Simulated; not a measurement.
# Timings for GeO4: PBE, CCSD(T) and more

GeO4 has 5 atoms, and is taken here as neutral and with spin multiplicity 5, which need not be its ground state. A run at the CCSD(T)/def2-TZVPP level (172 basis functions) took 5.0 min, on 4 threads of an Arm Neoverse V1, building on an earlier run.

Neighbour distances: Ge–O 1.73 Å, O–O 1.20 Å. No bond of normal length joins GeO2 and O2, which come within 2.91 Å. Single points, run with an electronic-structure code. Settings: unrestricted; no search from other starts. Each run used 4 threads of an Arm Neoverse V1.

| Method | Basis | Energy (hartree) | Correlation energy (hartree) | Wall time | Notes |
| --- | --- | --- | --- | --- | --- |
| PBE-D4 | def2-TZVP (172 functions) | −2377.21642 | – | 2.4 s | started from an earlier run |
| r²SCAN-D4 | def2-TZVP (172 functions) | −2377.66719 | – | 6.0 s | started from an earlier run |
| HF | STO-3G (38 functions) | −2347.03787 | – | 0.30 s |  |
| PBE0-D4 | def2-TZVP (172 functions) | −2377.22845 | – | 8.5 s | started from an earlier run |
| r²SCANh-D4 | def2-TZVP (172 functions) | −2377.63139 | – | 14 s | started from an earlier run |
| ωB97M-V | def2-TZVP (172 functions) | −2377.60896 | – | 28 s | started from an earlier run |
| MP2 | def2-TZVP (172 functions) | −2375.81121 | −1.02902 | 4.1 s | 13 frozen orbitals; started from an earlier run |
| CCSD(T) | def2-TZVPP (172 functions) | −2375.88964 | −1.10745 | 5.0 min | 13 frozen orbitals; started from an earlier run |

No ratio to PBE-D4/def2-TZVP is drawn for the higher levels, because of different settings or a start from an earlier run.

The CCSD(T)/def2-TZVPP run was launched with `dft run in.yaml --threads 4 --pin off --events-out ev --progress --plain --max-ram 8704MiB`.

Each time is the wall time of a single run on a host shared with other jobs, which makes it rough. The times of the program are those of a development build of December 2026. The results hold for the settings shown, and need not be converged.
